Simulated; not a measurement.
How long does r²SCAN take for CH2AlBrTe?

CH2AlBrTe has 6 atoms, and is taken here as neutral and with spin multiplicity 1. A run at the r²SCAN-D4/def2-SVP level (100 basis functions) finished in 4.8 s, on 1 thread of an Arm Neoverse V1.

Neighbour distances include: Al–Te 2.40 Å, Al–Br 2.64 Å, C–Br 2.03 Å, Al–C 2.04 Å. Single points, computed with an electronic-structure code. Each one ran with 1 thread of an Arm Neoverse V1.

Method     Basis                     Energy (hartree)  Wall time  Notes
r²SCAN-D4  def2-SVP (100 functions)  −3123.56977       4.8 s      no search from other starts; core potential
HF         STO-3G (61 functions)     −9369.40176       1.2 s

No cost ratio is given, since the runs differ in settings.

The r²SCAN-D4/def2-SVP run was launched with:
    dft run input.yaml --threads 1 --pin off --max-ram 2610MiB --events-out events.jsonl --progress --plain --runs-dir runs

Each time is the wall time of a single run on a host shared with other jobs, which makes it rough. The times of the program are those of a development build of December 2026. Unless noted, its times include a search for a lower state from other starts. The results hold for the settings shown, and need not be converged.
